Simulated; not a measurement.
# CH3GeLiSn: results and run times by method

CH3GeLiSn has 7 atoms, and is taken here as neutral and with spin multiplicity 1. A run at the r²SCAN-D4/def2-SVP level (96 basis functions) finished in 3.9 s, on 2 threads of an Arm Neoverse V1. Every run below took under ten seconds.

Neighbour distances include: Sn–Ge 2.68 Å, Sn–C 2.26 Å, Li–Sn 2.80 Å, Ge–C 1.99 Å. Single points, run with an electronic-structure code. Each one ran with 2 threads of an Arm Neoverse V1.

| Method | Basis | Energy (hartree) | Wall time | Notes |
| --- | --- | --- | --- | --- |
| r²SCAN-D4 | def2-SVP (96 functions) | −2338.37572 | 3.9 s | no search from other starts; core potential |
| HF | STO-3G (58 functions) | −8061.43639 | 0.70 s |  |

No ratio is drawn from the two times, since the runs differ in settings.

The r²SCAN-D4/def2-SVP run was launched with `dft run input.yaml --threads 2 --pin off --max-ram 4350MiB --events-out events.jsonl --progress --plain --runs-dir runs`.

Each time is the wall time of a single run on a shared host, where other jobs can slow it. The program was a development build of December 2026, and later builds may differ in speed. Unless noted, its times include a search for a lower state from other starts. Results belong to these settings; their convergence is not shown here.
